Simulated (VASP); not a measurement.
How long does HSE06 take for AcPdBi?

The system is a crystal of composition AcPdBi. A run at the HSE06 level (3 atoms, 6×6×6 k mesh) took 70 min in VASP, with 4 MPI ranks on an Intel Xeon Platinum 8488C (Sapphire Rapids).

Cell: 3 atoms, space group F-43m, edges of 5.052 Å, angles of 60°, 30.38 Å³ per atom. Single points, computed with VASP 6.6.1. Settings: no spin polarisation.

Method  Basis                       k mesh  Gap (eV)  Pressure (GPa)  Wall time  Hardware                                                  Notes
LDA     PAW (Ac, Bi_d, Pd), 500 eV  8×8×8   none      −4.9            58 s       1 MPI rank, Intel Xeon                                    also fields on a grid
PBE     PAW (Ac, Bi_d, Pd), 500 eV  8×8×8   none      0.0             63 s       1 MPI rank, Intel Xeon                                    also fields on a grid
r²SCAN  PAW (Ac, Bi_d, Pd), 800 eV  8×8×8   none      −0.8            5.8 min    1 MPI rank, Intel Xeon
HSE06   PAW (Ac, Bi_d, Pd), 400 eV  6×6×6   none      −1.4            70 min     4 MPI ranks, Intel Xeon Platinum 8488C (Sapphire Rapids)

No ratio to PBE is drawn for r²SCAN or HSE06, since the runs differ in hardware or settings. The times of r²SCAN and HSE06 include a first step with PBE, which took 98 s and 16 s. A busy host probably lengthened the run of HSE06.

Each step of the HSE06 run was launched with:
    mpirun -np 4 vasp_std > vasp.out

Each time is the wall time of a single run on a host shared with other jobs, which makes it rough. The results hold for the settings shown, and need not be converged.
